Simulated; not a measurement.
# The cost of calculations on Mg3HgTe4

The system is a crystal of composition Mg3HgTe4. A run at the r²SCAN level (8 atoms, 4×4×4 k mesh) finished in 22 s, on 2 threads of an Arm Neoverse V1.

Cell: 8 atoms, space group P-43m, edges of 6.492 Å, angles of 90°, 34.19 Å³ per atom. Single points with forces, stress and bands on a path, run with an electronic-structure code. Settings: a 4×4×4 k mesh; no spin polarisation. Hardware for each run: 2 threads of an Arm Neoverse V1.

| Method | Basis | Gap (eV) | Pressure (GPa) | Largest force (eV/Å) | Wall time |
| --- | --- | --- | --- | --- | --- |
| PBE | PAW, 420 eV | 1.19 | 0.9 | 0.047 | 12 s |
| r²SCAN | PAW, 500 eV | 1.56 | 0.0 | 0.001 | 22 s |

No ratio is drawn from the two times, since the runs differ in settings.

The r²SCAN run was launched with `dft run input.yaml --threads 2 --pin off --max-ram 3686MiB --backend cpu --events-out ev --progress --plain --runs-dir out`.

Each time is the wall time of a single run on a shared host, where other jobs can slow it. The program was a development build of December 2026, and later builds may differ in speed. Gaps are read on the k mesh, which can miss the band edges. Results belong to these settings; their convergence is not shown here.
